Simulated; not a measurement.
How long does CCSD(T) take for C2H6SSi?

C2H6SSi (SMILES C[SiH]1CS1) has 10 atoms, and is taken here as neutral and with spin multiplicity 1. A run at the CCSD(T)/def2-TZVPP level (230 basis functions) needed 2.0 min, on 2 threads of an Arm Neoverse V1. Every run below took under five minutes.

Neighbour distances include: Si–S 2.09 Å, C–S 1.87 Å, Si–C 1.84 to 1.86 Å, Si–H 1.48 Å. Single points, run with an electronic-structure code. Each one ran with 2 threads of an Arm Neoverse V1.

Method      Basis                       Energy (hartree)  Correlation energy (hartree)  HOMO–LUMO gap (eV)  Dipole (D)  Wall time  Notes
LDA         def2-TZVPP (230 functions)  −764.28400        –                             4.81                –           2.1 s
BLYP-D4     def2-TZVPP (230 functions)  −767.53547        –                             4.88                –           3.1 s
B97M-V      def2-TZVPP (230 functions)  −767.40550        –                             5.54                –           15 s
r²SCAN-D4   def2-TZVPP (230 functions)  −767.47438        –                             5.47                2.38        8.0 s      also forces
HSE06-D4    def2-TZVPP (230 functions)  −767.20357        –                             6.20                –           5.5 s
PBE0-D4     def2-TZVPP (230 functions)  −767.22307        –                             6.98                –           5.5 s
r²SCANh-D4  def2-TZVPP (230 functions)  −767.46835        –                             6.22                –           9.0 s
PBE-QIDH    def2-TZVPP (230 functions)  −767.03387        –                             –                   –           9.5 s      12 frozen orbitals
MP2         def2-QZVPP (434 functions)  −766.46770        −0.68870                      –                   –           31 s       12 frozen orbitals
RPA@PBE     def2-TZVPP (230 functions)  −766.80940        −1.10092                      –                   –           7.5 s      12 frozen orbitals
CCSD(T)     def2-TZVPP (230 functions)  −766.47538        −0.72022                      –                   –           2.0 min    12 frozen orbitals

With matching settings and hardware, PBE-QIDH/def2-TZVPP took about 4.6 times as long as LDA/def2-TZVPP, RPA@PBE/def2-TZVPP about 3.6 times and CCSD(T)/def2-TZVPP about 58 times. No ratio to LDA/def2-TZVPP is drawn for r²SCAN-D4/def2-TZVPP or MP2/def2-QZVPP, since the runs differ in settings.

The CCSD(T)/def2-TZVPP run was launched with:
    dft run in.yaml --threads 2 --pin off --events-out ev --progress --plain --max-ram 4352MiB

Each time is the wall time of a single run on a shared host, where other jobs can slow it. The program was a development build of December 2026, and later builds may differ in speed. Unless noted, its times include a search for a lower state from other starts. The results hold for the settings shown, and need not be converged.
